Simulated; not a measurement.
# How long does CCSD(T) take for C3H5FSe?

C3H5FSe (SMILES CC(F)C=[Se]) has 10 atoms, and is taken here as neutral and with spin multiplicity 1. A run at the CCSD(T)/def2-TZVPP level (242 basis functions) finished in 3.0 min, on 4 threads of an Arm Neoverse V2. Every run below took under five minutes.

Neighbour distances: C–Se 1.75 Å, C–F 1.37 Å, C–C 1.49 to 1.52 Å, C–H 1.09 to 1.10 Å. Single points, run with an electronic-structure code. Each one ran with 4 threads of an Arm Neoverse V2.

| Method | Basis | Energy (hartree) | Correlation energy (hartree) | HOMO–LUMO gap (eV) | Dipole (D) | Wall time | Notes |
| --- | --- | --- | --- | --- | --- | --- | --- |
| PBE-D4 | def2-TZVPP (242 functions) | −2618.17369 | – | 1.74 | 2.97 | 2.1 s | also forces |
| r²SCAN-D4 | def2-TZVPP (242 functions) | −2618.65636 | – | 2.03 | 3.18 | 3.9 s | also forces |
| PBE0-D4 | def2-TZVPP (242 functions) | −2618.26126 | – | 3.76 | – | 2.6 s |  |
| ωB97M-V | def2-TZVPP (242 functions) | −2618.56024 | – | 8.04 | 3.04 | 11 s | also forces |
| ωB97X-V | def2-TZVPP (242 functions) | −2618.48871 | – | 8.23 | – | 7.5 s |  |
| B2PLYP | def2-TZVPP (242 functions) | −2618.24006 | – | – | – | 6.0 s | 13 frozen orbitals |
| MP2 | def2-QZVPP (467 functions) | −2617.28391 | −1.37951 | – | – | 22 s | 13 frozen orbitals |
| CCSD(T) | def2-TZVPP (242 functions) | −2616.93862 | −1.09114 | – | – | 3.0 min | 13 frozen orbitals |

With matching settings and hardware, r²SCAN-D4/def2-TZVPP took about 1.8 times as long as PBE-D4/def2-TZVPP, and ωB97M-V/def2-TZVPP about 4.9 times. No ratio to PBE-D4/def2-TZVPP is drawn for the other higher levels, since the runs differ in settings.

The CCSD(T)/def2-TZVPP run was launched with `dft run in.yaml --threads 4 --pin off --events-out ev --progress --plain --max-ram 10444MiB`.

Times are wall-clock times, each measured once on a shared host, where other jobs can slow it. The times of the program are those of a development build of December 2026. Unless noted, its times include a search for a lower state from other starts. Results belong to these settings; their convergence is not shown here.
